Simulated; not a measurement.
# Ti24O48F: results and run times by method

The system is a supercell of composition Ti24O48F with a charge of +1 per cell. A run at the HSE06 level (73 atoms, 1×1×1 shifted k mesh) took 24 s, on one NVIDIA GB300 GPU and 8 threads of an Arm Neoverse V2. Every run below took under a minute.

Cell: 73 atoms, edges of 9.183, 9.183 and 8.817 Å, angles of 90°, 10.18 Å³ per atom. Single point with forces, populations and analysis of states, computed with an electronic-structure code. Settings: plane waves to 420 eV with PAW; a 1×1×1 shifted k mesh; no spin polarisation; symmetry off. HSE06 took 24 s on one NVIDIA GB300 GPU and 8 threads of an Arm Neoverse V2. Result: gap 3.81 eV, largest force 0.663 eV/Å.

The forces show that the atoms are well away from equilibrium.

Starting cell: 73 atoms, edges of 9.183, 9.183 and 8.817 Å, angles of 90°, 10.18 Å³ per atom. Its atoms' positions may differ from those above. Relaxation of the atoms, run with an electronic-structure code. Further output: populations. Settings: plane waves to 420 eV with PAW; a 1×1×1 shifted k mesh; no spin polarisation; symmetry off. PBEsol took 24 s on one NVIDIA GB300 GPU and 8 threads of an Arm Neoverse V2. Result: gap 2.25 eV.

The HSE06 run was launched with `dft run in.yaml --threads 8 --pin off --max-ram 118750MiB --runs-dir r --events-out ev --progress --plain --backend cuda --devices 0,`.

Each time is the wall time of a single run on a shared host, where other jobs can slow it. Other jobs may have used the GPU too. The program was a development build of December 2026, and later builds may differ in speed. Gaps lie between the cell's highest filled and lowest empty level on the k mesh. The 1×1×1 mesh is coarse, and a denser one would cost more. Results belong to these settings; their convergence is not shown here.
